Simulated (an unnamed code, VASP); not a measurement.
# How long does r²SCAN take for TiPbI6?

The system is a crystal of composition TiPbI6. A relaxation of cell and atoms at the r²SCAN+rVV10 level (8 atoms, 4×4×4 k mesh) finished in 1.8 min in the unnamed code, on 4 threads of an Arm Neoverse V1.

Starting cell: 8 atoms, space group R-3m, edges of 6.839 Å, angles of 88.9°, 39.97 Å³ per atom. Relaxation of cell and atoms, run with the unnamed code. Settings: plane waves to 500 eV with PAW; a 4×4×4 k mesh; no spin polarisation. r²SCAN+rVV10 took 1.8 min on 4 threads of an Arm Neoverse V1. Result: relaxed volume 41.44 Å³/atom, no gap.

The cell is the same as at the start above. Single point with forces and stress, run with VASP 6.6.1. Settings: plane waves to 500 eV with PAW (I, Pb_d, Ti_sv); a 4×4×4 k mesh; no spin polarisation; PBEsol. Result: no gap, pressure 0.0 GPa.

The r²SCAN+rVV10 run was launched with `dft run input.yaml --threads 4 --pin off --max-ram 4608MiB --backend cpu --events-out ev --progress --plain --runs-dir out`.

Times are wall-clock times, each measured once on a host shared with other jobs, which makes it rough. The unnamed code was a development build of December 2026, and later builds may differ in speed. Results belong to these settings; their convergence is not shown here.
